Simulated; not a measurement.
Timings for SiAsPH6: HF and r²SCAN

SiAsPH6 (SMILES [AsH3].[SiH2]=P) has 9 atoms, and is taken here as neutral and with spin multiplicity 1. A run at the r²SCAN-D4/def2-SVP level (98 basis functions) needed 3.6 s, on 2 threads of an AMD EPYC 7571.

Neighbour distances: Si–P 2.09 Å, As–H 1.49 to 1.50 Å, P–H 1.40 Å, Si–H 1.46 to 1.47 Å. No bond of normal length joins AsH3 and SiPH3, which come within 3.19 Å. Single points, computed with an electronic-structure code. Each one ran with 2 threads of an AMD EPYC 7571.

Method     Basis                    Energy (hartree)  Wall time  Notes
r²SCAN-D4  def2-SVP (98 functions)  −2869.73120       3.6 s      no search from other starts
HF         STO-3G (42 functions)    −2835.17429       0.47 s

No ratio is drawn from the two times, since the runs differ in settings.

The r²SCAN-D4/def2-SVP run was launched with:
    dft run input.yaml --threads 2 --pin off --max-ram 4350MiB --events-out events.jsonl --progress --plain --runs-dir runs

Times are wall-clock times, each measured once on a host shared with other jobs, which makes it rough. The times of the program are those of a development build of December 2026. Unless noted, its times include a search for a lower state from other starts. Results belong to these settings; their convergence is not shown here.
